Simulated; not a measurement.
# AlH4O4 at 3 levels of theory: results, times and hardware

AlH4O4 has 9 atoms, and is taken here with a charge of −1 and with spin multiplicity 3, which need not be its ground state. A run at the PBE0-D4/def2-TZVPD level (239 basis functions) finished in 21 s, on 4 threads of an Arm Neoverse V1. Every run below took under a minute.

Neighbour distances: Al–O 1.79 Å, O–H 0.96 Å. Single points, computed with an electronic-structure code. Settings: def2-TZVPD (239 functions); unrestricted; no search from other starts. Each run used 4 threads of an Arm Neoverse V1.
- PBE-D4 (started from an earlier run): 6.5 s; energy −545.55555 hartree
- r²SCAN-D4 (started from an earlier run): 23 s; energy −545.82167 hartree
- PBE0-D4: 21 s; energy −545.53836 hartree

No ratio to PBE-D4 is drawn for r²SCAN-D4 or PBE0-D4, because of different settings or a start from an earlier run. The highest filled level lies above zero in at least one run, where the extra charge is then held only by the finite basis.

The PBE0-D4 run was launched with `dft run in.yaml --threads 4 --pin off --events-out ev --progress --plain --max-ram 3916MiB`.

Times are wall-clock times, each measured once on a host shared with other jobs, which makes it rough. The program was a development build of December 2026, and later builds may differ in speed. The results hold for the settings shown, and need not be converged.
